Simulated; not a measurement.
# Timings for RbBr2: PBE, CCSD(T) and more

RbBr2 has 3 atoms, and is taken here as neutral and with spin multiplicity 2. A run at the CCSD(T)/def2-TZVPP level (136 basis functions) finished in 13 s, on 4 threads of an AMD EPYC 9R45 (Zen 5), building on an earlier run. Every run below took under a minute.

Neighbour distances: Rb–Br 3.29 Å. Single points, run with an electronic-structure code. Settings: unrestricted; no search from other starts; core potential; started from an earlier run. Hardware for each run: 4 threads of an AMD EPYC 9R45 (Zen 5).
- PBE-D4 (def2-TZVP, 129 functions; also forces): 2.9 s; energy −5171.70627 hartree, dipole 0.02 D
- B97M-V (def2-TZVP, 129 functions): 15 s; energy −5171.57190 hartree
- r²SCAN-D4 (def2-TZVP, 129 functions): 3.6 s; energy −5172.46386 hartree
- HF (def2-TZVP, 129 functions): 1.6 s; energy −5168.70278 hartree
- PBE0-D4 (def2-TZVP, 129 functions): 4.5 s; energy −5171.87175 hartree
- CCSD(T) (def2-TZVPP, 136 functions; 18 frozen orbitals): 13 s; energy −5169.36818 hartree, correlation energy −0.66526 hartree

No ratio to PBE-D4/def2-TZVP is drawn for the higher levels, since the runs differ in settings.

The CCSD(T)/def2-TZVPP run was launched with `dft run in.yaml --threads 4 --pin off --events-out ev --progress --plain --max-ram 3916MiB`.

Times are wall-clock times, each measured once on a shared host, where other jobs can slow it. The program was a development build of December 2026, and later builds may differ in speed. The results hold for the settings shown, and need not be converged.
